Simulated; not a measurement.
# How long does CCSD(T) take for C4H5FOS?

C4H5FOS (SMILES O=C1CSC(F)C1) has 12 atoms, and is taken here as neutral and with spin multiplicity 1. A run at the CCSD(T)/def2-SVP level (127 basis functions) took 26 s, on 2 threads of an Intel Xeon at 2.7 GHz. Every run below took under a minute.

Neighbour distances include: C–S 1.81 to 1.82 Å, C–F 1.37 Å, C–O 1.20 Å, C–C 1.51 to 1.53 Å. Single points, run with an electronic-structure code. Each one ran with 2 threads of an Intel Xeon at 2.7 GHz.
- PBE0 (def2-SVPD, 193 functions; also forces): 6.6 s; energy −727.85203 hartree, HOMO–LUMO gap 6.10 eV, dipole 1.98 D
- MP2 (def2-TZVPP, 298 functions; 11 frozen orbitals): 13 s; energy −727.65080 hartree, correlation energy −1.29662 hartree
- CCSD(T) (def2-SVP, 127 functions; 11 frozen orbitals): 26 s; energy −726.93143 hartree, correlation energy −1.10874 hartree

No ratio to PBE0/def2-SVPD is drawn for MP2/def2-TZVPP or CCSD(T)/def2-SVP, since the runs differ in settings.

Another geometry was used too. Neighbour distances include: C–S 1.81 to 1.82 Å, C–F 1.37 Å, C–O 1.20 Å, C–C 1.51 to 1.52 Å. Single point, run with an electronic-structure code. Settings: def2-SVP (127 functions); no search from other starts. r²SCAN-D4 took 2.0 s on 2 threads of an Intel Xeon at 2.7 GHz. Result: energy −728.11595 hartree.

The CCSD(T)/def2-SVP run was launched with `dft run input.yaml --threads 2 --pin off --max-ram 4350MiB --events-out events.jsonl --progress --plain --runs-dir runs`.

Times are wall-clock times, each measured once on a shared host, where other jobs can slow it. The times of the program are those of a development build of December 2026. Unless noted, its times include a search for a lower state from other starts. The results hold for the settings shown, and need not be converged.
